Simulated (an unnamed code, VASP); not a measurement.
# The cost of calculations on Ti4N3

The system is a slab of composition Ti4N3. A run at the r²SCAN+rVV10 level (7 atoms, 15×15×1 k mesh) finished in 9.7 s in the unnamed code, on 4 threads of an AMD EPYC 9R45 (Zen 5).

Cell: 7 atoms, edges of 3.003, 3.003 and 28.684 Å, angles of 90°, 90° and 120°. Single point with forces, stress and fields on a grid, computed with VASP 6.6.1. Settings: plane waves to 520 eV with PAW (N, Ti_sv); a 15×15×1 k mesh; no spin polarisation; PBE. Result: no gap, largest force 0.042 eV/Å.

Another structure of this composition: 7 atoms, edges of 2.988, 2.988 and 28.528 Å, angles of 90°, 90° and 120°. Single point with forces and fields on a grid, run with the unnamed code. Settings: plane waves to 500 eV with PAW (an earlier set); a 15×15×1 k mesh; no spin polarisation. r²SCAN+rVV10 took 9.7 s on 4 threads of an AMD EPYC 9R45 (Zen 5). Result: no gap, largest force 0.105 eV/Å.

The r²SCAN+rVV10 run was launched with `dft run input.yaml --threads 4 --pin off --max-ram 11264MiB --backend cpu --events-out ev --progress --plain --runs-dir out`.

Each time is the wall time of a single run on a host shared with other jobs, which makes it rough. The times of the unnamed code are those of a development build of December 2026. Results belong to these settings; their convergence is not shown here.
